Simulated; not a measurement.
# What r²SCAN and B97 cost for CH4FNSi

CH4FNSi (SMILES [NH][CH+][SiH2]F) has 8 atoms, and is taken here with a charge of +1 and with spin multiplicity 2. A run at the B97/6-31G* level (68 basis functions) needed 29 s, on 2 threads of an Arm Neoverse V1. Every run below took under a minute.

Neighbour distances include: Si–F 1.59 Å, Si–C 2.08 Å, C–N 1.20 Å, Si–H 1.45 Å. Single points, run with an electronic-structure code. Settings: unrestricted. Each run used 2 threads of an Intel Xeon 6975P-C (Granite Rapids).

| Method | Basis | Energy (hartree) | Wall time | Notes |
| --- | --- | --- | --- | --- |
| r²SCAN-D4 | def2-SVP (80 functions) | −483.91980 | 1.0 s | no search from other starts |
| HF | STO-3G (28 functions) | −476.85114 | 0.14 s |  |

No ratio is drawn from the two times, since the runs differ in settings.

Another geometry was used too. Neighbour distances include: Si–F 1.60 Å, Si–C 1.88 Å, C–N 1.27 Å, Si–H 1.48 Å. Single point with forces, run with an electronic-structure code. Settings: 6-31G* (68 functions); unrestricted. B97 took 29 s on 2 threads of an Arm Neoverse V1. Result: energy −484.13916 hartree.

The B97/6-31G* run was launched with `dft run in.yaml --threads 2 --pin off --events-out ev --progress --plain --max-ram 4352MiB`.

Times are wall-clock times, each measured once on a host shared with other jobs, which makes it rough. The program was a development build of December 2026, and later builds may differ in speed. Unless noted, its times include a search for a lower state from other starts. Results belong to these settings; their convergence is not shown here.
